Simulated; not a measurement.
# Timings for C25: r²SCAN and HSE06

The system is a supercell of composition C25. A run at the HSE06 level (25 atoms, 1×1×1 shifted k mesh) took 5.4 s, on one NVIDIA H100 GPU and 4 threads of an AMD EPYC 7R13 (Zen 3). Every run below took under ten seconds.

Cell: 25 atoms, edges of 5.026, 5.026 and 7.539 Å, angles of 60°, 5.39 Å³ per atom. Single points with forces, populations and analysis of states, computed with an electronic-structure code. Settings: a 1×1×1 shifted k mesh; no spin polarisation; symmetry off.

| Method | Basis | Gap (eV) | Largest force (eV/Å) | Wall time | Hardware |
| --- | --- | --- | --- | --- | --- |
| r²SCAN | PAW, 500 eV | 1.20 | 0.680 | 3.0 s | 4 threads, AMD EPYC 7R13 (Zen 3) |
| HSE06 | PAW, 420 eV | – | 0.583 | 5.4 s | 1 × NVIDIA H100 + 4 threads, AMD EPYC 7R13 (Zen 3) |

No cost ratio is given, since the runs differ in hardware and settings. At one k point in this cell, the results of HSE06 may be off. The forces show that the atoms are well away from equilibrium.

The HSE06 run was launched with `dft run in.yaml --threads 4 --pin off --max-ram 42750MiB --runs-dir r --events-out ev --progress --plain --backend cuda --devices 0, --max-vram 37GiB`.

Times are wall-clock times, each measured once on a shared host, where other jobs can slow it. Other jobs may have used the GPU too. The program was a development build of December 2026, and later builds may differ in speed. Gaps lie between the cell's highest filled and lowest empty level on the k mesh. The 1×1×1 mesh is coarse, and a denser one would cost more. The results hold for the settings shown, and need not be converged.
